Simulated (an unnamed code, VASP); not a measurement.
CaTlI3: results and run times by method

The system is a crystal of composition CaTlI3. A relaxation of cell and atoms at the r²SCAN+rVV10 level (10 atoms, 4×4×4 k mesh) needed 6.4 min in the unnamed code, on 4 threads of an Intel Xeon at 2.5 GHz (Skylake/Cascade Lake).

Starting cell: 10 atoms, space group R-3, edges of 8.949 Å, angles of 53.3°, 42.75 Å³ per atom. Relaxation of cell and atoms, computed with the unnamed code. Further output: fields on a grid. Settings: plane waves to 500 eV with PAW; a 4×4×4 k mesh; no spin polarisation. r²SCAN+rVV10 took 6.4 min on 4 threads of an Intel Xeon at 2.5 GHz (Skylake/Cascade Lake). Result: relaxed volume 43.58 Å³/atom, gap 3.72 eV.

The cell is the same as at the start above. Single point with forces and stress, run with VASP 6.6.1. Settings: plane waves to 500 eV with PAW (Ca_sv, I, Tl_d); a 4×4×4 k mesh; no spin polarisation; PBEsol. Result: gap 3.22 eV, pressure 0.0 GPa, largest force 0.014 eV/Å.

The r²SCAN+rVV10 run was launched with:
    dft run input.yaml --threads 4 --pin off --max-ram 4608MiB --backend cpu --events-out ev --progress --plain --runs-dir out

Times are wall-clock times, each measured once on a host shared with other jobs, which makes it rough. The unnamed code was a development build of December 2026, and later builds may differ in speed. Gaps are read on the k mesh, which can miss the band edges. Results belong to these settings; their convergence is not shown here.
